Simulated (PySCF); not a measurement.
# What KT3 and PBE0 cost for C12H28B

C12H28B (SMILES CCC[B-](CCC)(CCC)CCC) has 41 atoms, and is taken here with a charge of −1 and with spin multiplicity 1. An NMR calculation at the PBE0/pcSseg-2 level (860 basis functions) took 2.1 min in PySCF, on 2 threads of an Arm Neoverse V2. Every run below took under five minutes.

Neighbour distances: C–C 1.52 to 1.53 Å, B–C 1.66 Å, C–H 1.10 to 1.11 Å. NMR calculations, run with PySCF 2.14.0 (with in-house routines). Settings: pcSseg-2 (860 functions); density fitting. Each run used 2 threads of an Arm Neoverse V2.
- KT3: 77 s; mean C shielding 151.7 ppm, mean H shielding 30.65 ppm, HOMO–LUMO gap 4.15 eV
- PBE0: 2.1 min; mean C shielding 155.4 ppm, mean H shielding 30.62 ppm, HOMO–LUMO gap 6.02 eV

No cost ratio is given, since the runs differ in settings.

Each time is the wall time of a single run on a host shared with other jobs, which makes it rough. The results hold for the settings shown, and need not be converged.
